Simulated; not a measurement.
# How long does r²SCAN take for GdTe?

The system is a crystal of composition GdTe. A run at the r²SCAN level (2 atoms, 10×10×8 k mesh) finished in 56 s, on 2 threads of an Arm Neoverse V1. Every run below took under five minutes.

Cell: 2 atoms, space group P-6m2, edges of 4.155, 4.155 and 4.111 Å, angles of 90°, 90° and 120°, 30.74 Å³ per atom. Single points with forces and stress, computed with an electronic-structure code. Settings: a 10×10×8 k mesh. Each run used 2 threads of an Arm Neoverse V1.
- PBE (plane waves to 420 eV with PAW; no spin polarisation): 60 s; no gap, pressure 1.8 GPa
- r²SCAN (plane waves to 500 eV with PAW; spin-polarised; also populations and fields on a grid): 56 s; no gap, pressure −0.4 GPa, net moment 7.97 μB

No ratio is drawn from the two times, since the runs differ in settings.

The r²SCAN run was launched with `dft run input.yaml --threads 2 --pin off --max-ram 2662MiB --backend cpu --events-out ev --progress --plain --runs-dir out`.

Times are wall-clock times, each measured once on a shared host, where other jobs can slow it. The times of the program are those of a development build of December 2026. With spin, its times can include a search for a lower state. The results hold for the settings shown, and need not be converged.
